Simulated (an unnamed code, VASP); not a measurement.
# The cost of calculations on ZrTiO4

The system is a crystal of composition ZrTiO4. A relaxation of cell and atoms at the r²SCAN+rVV10 level (6 atoms, 6×6×6 k mesh) needed 22 min in VASP, with 1 MPI rank on an AMD EPYC (Zen 5).

Starting cell: 6 atoms, space group P4/mmm, edges of 3.484, 3.484 and 4.936 Å, angles of 90°, 9.99 Å³ per atom. Relaxation of cell and atoms, computed with VASP 6.6.1. Settings: plane waves to 660 eV with PAW (O, Ti_sv, Zr_sv); a 6×6×6 k mesh; no spin polarisation. r²SCAN+rVV10 took 22 min with 1 MPI rank on an AMD EPYC (Zen 5). Result: relaxed volume 10.08 Å³/atom, gap 1.73 eV.

The time of r²SCAN+rVV10 includes a first relaxation with PBE, which took 4.1 min.

Starting cell: 6 atoms, space group P4/mmm, edges of 3.626, 3.626 and 5.128 Å, angles of 90°, 11.24 Å³ per atom. Relaxation of cell and atoms, computed with the unnamed code. Further output: populations. Settings: plane waves to 420 eV with PAW; a 6×6×4 k mesh; spin-polarised; PBE. Result: relaxed volume 10.31 Å³/atom, gap 1.36 eV.

Each step of the r²SCAN+rVV10 run was launched with `mpirun -np 1 vasp_std > vasp.out`.

Each time is the wall time of a single run on a host shared with other jobs, which makes it rough. The unnamed code was a development build of December 2026. Gaps are read on the k mesh, which can miss the band edges. Some runs may not have reached the lowest state. The results hold for the settings shown, and need not be converged.
